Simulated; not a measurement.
# The cost of calculations on Be5Te

The system is a crystal of composition Be5Te. A run at the r²SCAN level (12 atoms, 12×12×4 k mesh) took 3.6 min, on 1 thread of an Intel Xeon at 2.5 GHz (Skylake/Cascade Lake). Every run below took under five minutes.

Cell: 12 atoms, space group P3, edges of 4.013, 4.013 and 13.920 Å, angles of 90°, 90° and 120°, 16.18 Å³ per atom. Single points with forces and stress, computed with an electronic-structure code. Settings: no spin polarisation. Each one ran with 1 thread of an Intel Xeon at 2.5 GHz (Skylake/Cascade Lake).

| Method | Basis | k mesh | Gap (eV) | Pressure (GPa) | Largest force (eV/Å) | Wall time |
| --- | --- | --- | --- | --- | --- | --- |
| PBE | PAW, 420 eV | 6×6×2 | 0.57 | 0.0 | 0.043 | 15 s |
| r²SCAN | PAW, 500 eV | 12×12×4 | 0.23 | −0.1 | 0.097 | 3.6 min |

No cost ratio is given, since the runs differ in settings.

The r²SCAN run was launched with `dft run input.yaml --threads 1 --pin off --max-ram 2560MiB --backend cpu --events-out ev --progress --plain --runs-dir out`.

Each time is the wall time of a single run on a host shared with other jobs, which makes it rough. The program was a development build of December 2026, and later builds may differ in speed. Gaps are read on the k mesh, which can miss the band edges. The results hold for the settings shown, and need not be converged.
